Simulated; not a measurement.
# The cost of calculations on Ti8CuN8

The system is a supercell of composition Ti8CuN8. A run at the r²SCAN level (17 atoms, 4×4×4 k mesh) finished in 17 s, on 8 threads of an Intel Xeon 6975P-C (Granite Rapids). Every run below took under a minute.

Cell: 17 atoms, edges of 6.006 Å, angles of 60°, 9.01 Å³ per atom. Single points with forces, computed with an electronic-structure code. Settings: a 4×4×4 k mesh; no spin polarisation. Each run used 8 threads of an Intel Xeon 6975P-C (Granite Rapids).
- LDA (plane waves to 420 eV with PAW (an earlier set)): 6.5 s; no gap, largest force 0.295 eV/Å
- PBEsol (plane waves to 420 eV with PAW (an earlier set)): 6.4 s; no gap, largest force 0.168 eV/Å
- r²SCAN (plane waves to 500 eV with PAW (an earlier set)): 17 s; no gap, largest force 0.218 eV/Å

No ratio to LDA is drawn for r²SCAN, since the runs differ in settings.

The r²SCAN run was launched with `dft run input.yaml --threads 8 --pin off --max-ram 19783MiB --backend cpu --events-out ev --progress --plain --runs-dir out`.

Each time is the wall time of a single run on a shared host, where other jobs can slow it. The times of the program are those of a development build of December 2026. Results belong to these settings; their convergence is not shown here.
